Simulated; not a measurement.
# What HF and r²SCAN cost for C2Li

C2Li (SMILES [Li][C]#[C-]) has 3 atoms, and is taken here with a charge of −1 and with spin multiplicity 1. A run at the r²SCAN-D4/def2-SVPD level (52 basis functions) took 3.6 s, on 1 thread of an AMD EPYC (Zen 3).

Neighbour distances: C–C 1.25 Å, Li–C 1.82 Å. Single points, computed with an electronic-structure code. Each one ran with 1 thread of an AMD EPYC (Zen 3).
- r²SCAN-D4 (def2-SVPD, 52 functions; no search from other starts): 3.6 s; energy −83.48683 hartree
- HF (STO-3G, 15 functions): 0.54 s; energy −81.83140 hartree

No cost ratio is given, since the runs differ in settings. A busy host probably lengthened the run of r²SCAN-D4/def2-SVPD.

The r²SCAN-D4/def2-SVPD run was launched with `dft run input.yaml --threads 1 --pin off --max-ram 2610MiB --events-out events.jsonl --progress --plain --runs-dir runs`.

Times are wall-clock times, each measured once on a host shared with other jobs, which makes it rough. The times of the program are those of a development build of December 2026. Unless noted, its times include a search for a lower state from other starts. The results hold for the settings shown, and need not be converged.
